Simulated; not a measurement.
# The cost of calculations on C4H7NO2

C4H7NO2 (SMILES COC=CC(N)=O) has 14 atoms, and is taken here as neutral and with spin multiplicity 1. A run at the r²SCAN-D4/def2-SVP level (133 basis functions) needed 1.4 s, on 4 threads of an Arm Neoverse V1. Every run below took under ten seconds.

Neighbour distances include: C–O 1.22 to 1.41 Å, C–N 1.36 Å, C–C 1.34 to 1.47 Å, N–H 1.00 to 1.01 Å. Single points, computed with an electronic-structure code. Each run used 4 threads of an Arm Neoverse V1.

| Method | Basis | Energy (hartree) | Wall time | Notes |
| --- | --- | --- | --- | --- |
| r²SCAN-D4 | def2-SVP (133 functions) | −361.36194 | 1.4 s | no search from other starts |
| HF | STO-3G (42 functions) | −355.05131 | 0.16 s |  |

No cost ratio is given, since the runs differ in settings.

The r²SCAN-D4/def2-SVP run was launched with `dft run input.yaml --threads 4 --pin off --max-ram 7830MiB --events-out events.jsonl --progress --plain --runs-dir runs`.

Times are wall-clock times, each measured once on a shared host, where other jobs can slow it. The program was a development build of December 2026, and later builds may differ in speed. Unless noted, its times include a search for a lower state from other starts. Results belong to these settings; their convergence is not shown here.
